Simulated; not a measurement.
# How long does r²SCAN take for RhSbAs?

The system is a crystal of composition RhSbAs. A relaxation of cell and atoms at the r²SCAN+rVV10 level (6 atoms, 6×6×6 k mesh) needed 2.4 min, on 2 threads of an Arm Neoverse V2. Every run below took under five minutes.

Starting cell: 6 atoms, space group R-3m, edges of 7.139 Å, angles of 36.2°, 18.88 Å³ per atom. Relaxation of cell and atoms, run with an electronic-structure code. Further output: fields on a grid. Settings: plane waves to 500 eV with PAW; a 6×6×6 k mesh; no spin polarisation. r²SCAN+rVV10 took 2.4 min on 2 threads of an Arm Neoverse V2. Result: relaxed volume 19.24 Å³/atom, no gap.

Starting cell: 6 atoms, space group R-3m, edges of 7.644 Å, angles of 33.1°, 19.74 Å³ per atom. Relaxation of cell and atoms, run with an electronic-structure code. Settings: plane waves to 420 eV with PAW; a 6×6×6 k mesh; no spin polarisation. PBEsol took 1.8 min on 2 threads of an Arm Neoverse V2. Result: relaxed volume 18.88 Å³/atom, no gap.

The r²SCAN+rVV10 run was launched with `dft run input.yaml --threads 2 --pin off --max-ram 2211MiB --backend cpu --events-out ev --progress --plain --runs-dir out`.

Each time is the wall time of a single run on a shared host, where other jobs can slow it. The times of the program are those of a development build of December 2026. Results belong to these settings; their convergence is not shown here.
